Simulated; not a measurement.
# What HF and r²SCAN cost for CBClGe

CBClGe (SMILES B#[C][Ge][Cl]) has 4 atoms, and is taken here as neutral and with spin multiplicity 1. A run at the r²SCAN-D4/def2-SVP level (78 basis functions) took 5.4 s, on 1 thread of an AMD EPYC (Zen 3). Every run below took under ten seconds.

Neighbour distances: Ge–Cl 2.17 Å, Ge–C 1.92 Å, B–C 1.31 Å. Single points, run with an electronic-structure code. Each one ran with 1 thread of an AMD EPYC (Zen 3).
- r²SCAN-D4 (def2-SVP, 78 functions; no search from other starts): 5.4 s; energy −2599.42928 hartree, HOMO–LUMO gap 0.17 eV
- HF (STO-3G, 37 functions): 2.2 s; energy −2567.83706 hartree

No ratio is drawn from the two times, since the runs differ in settings.

The r²SCAN-D4/def2-SVP run was launched with `dft run input.yaml --threads 1 --pin off --max-ram 2610MiB --events-out events.jsonl --progress --plain --runs-dir runs`.

Each time is the wall time of a single run on a shared host, where other jobs can slow it. The times of the program are those of a development build of December 2026. Unless noted, its times include a search for a lower state from other starts. Results belong to these settings; their convergence is not shown here.
